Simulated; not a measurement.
# NaTlO at 5 levels of theory: results, times and hardware

The system is a crystal of composition NaTlO. A run at the HSE06 level (6 atoms, 6×6×2 k mesh) finished in 60 s, on 4 threads of an Arm Neoverse V1.

Cell: 6 atoms, space group P6_3mc, edges of 3.485, 3.485 and 11.435 Å, angles of 90°, 90° and 120°, 20.05 Å³ per atom. Single points with forces, stress and bands on a path, computed with an electronic-structure code. Settings: no spin polarisation. Hardware for each run: 4 threads of an Arm Neoverse V1.

| Method | Basis | k mesh | Gap (eV) | Pressure (GPa) | Largest force (eV/Å) | Wall time |
| --- | --- | --- | --- | --- | --- | --- |
| PBE | PAW, 420 eV | 12×12×2 | 0.97 | 2.2 | 0.254 | 7.6 s |
| r²SCAN | PAW, 500 eV | 12×12×2 | 1.35 | 0.0 | 0.002 | 11 s |
| HSE06 | PAW, 420 eV | 6×6×2 | 1.68 | 0.1 | 0.106 | 60 s |
| PBE0 | PAW, 420 eV | 6×6×2 | 2.32 | 0.1 | 0.114 | 62 s |

No ratio to PBE is drawn for r²SCAN, HSE06 or PBE0, since the runs differ in settings.

Starting cell: 6 atoms, space group P6_3mc, edges of 3.554, 3.554 and 11.595 Å, angles of 90°, 90° and 120°, 21.14 Å³ per atom. Relaxations of cell and atoms, run with an electronic-structure code. Settings: a 12×12×2 k mesh; no spin polarisation. Each one ran with 4 threads of an Arm Neoverse V1.

| Method | Basis | Relaxed volume (Å³/atom) | Gap (eV) | Wall time | Notes |
| --- | --- | --- | --- | --- | --- |
| PBEsol | PAW, 420 eV | 19.79 | 0.88 | 30 s |  |
| r²SCAN | PAW, 500 eV | 20.05 | 1.35 | 57 s | also fields on a grid |

No cost ratio is given, since the runs differ in settings.

The HSE06 run was launched with `dft run input.yaml --threads 4 --pin off --max-ram 5529MiB --backend cpu --events-out ev --progress --plain --runs-dir out`.

Times are wall-clock times, each measured once on a shared host, where other jobs can slow it. The program was a development build of December 2026, and later builds may differ in speed. Gaps are read on the k mesh, which can miss the band edges. Results belong to these settings; their convergence is not shown here.
